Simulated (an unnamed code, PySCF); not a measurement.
How long does CCSD(T) take for CH3NOTe?

CH3NOTe (SMILES N=C(O)[TeH]) has 7 atoms, and is taken here as neutral and with spin multiplicity 1. A run at the CCSD(T)/BFD-VDZ level (67 basis functions) finished in 52 s in PySCF, on 1 thread of an Intel Xeon at 2.5 GHz (Skylake/Cascade Lake).

Neighbour distances at the start include: C–Te 2.06 Å, C–O 1.37 Å, C–N 1.34 Å, Te–H 1.70 Å. Geometry optimisations, computed with the unnamed code. Settings: def2-SVP (83 functions); core potential.

Method    Energy (hartree)  Dipole (D)  Hardware                          Notes
B3LYP     −437.83782        0.42        1 thread, Arm Neoverse V2         no search from other starts
BHLYP-D4  −437.59740        0.62        2 threads, AMD EPYC 9R45 (Zen 5)

Another geometry was used too. Neighbour distances include: C–Te 2.14 Å, C–O 1.33 Å, C–N 1.24 Å, Te–H 1.62 Å. Single point, computed with PySCF 2.14.0. Settings: BFD-VDZ (67 functions); core potential. CCSD(T) took 52 s on 1 thread of an Intel Xeon at 2.5 GHz (Skylake/Cascade Lake). Result: energy −41.24929 hartree, correlation energy −0.62915 hartree.

The CCSD(T)/BFD-VDZ run was launched with:
    OMP_NUM_THREADS=1 python input.py

Times are wall-clock times, each measured once on a shared host, where other jobs can slow it. Results belong to these settings; their convergence is not shown here.
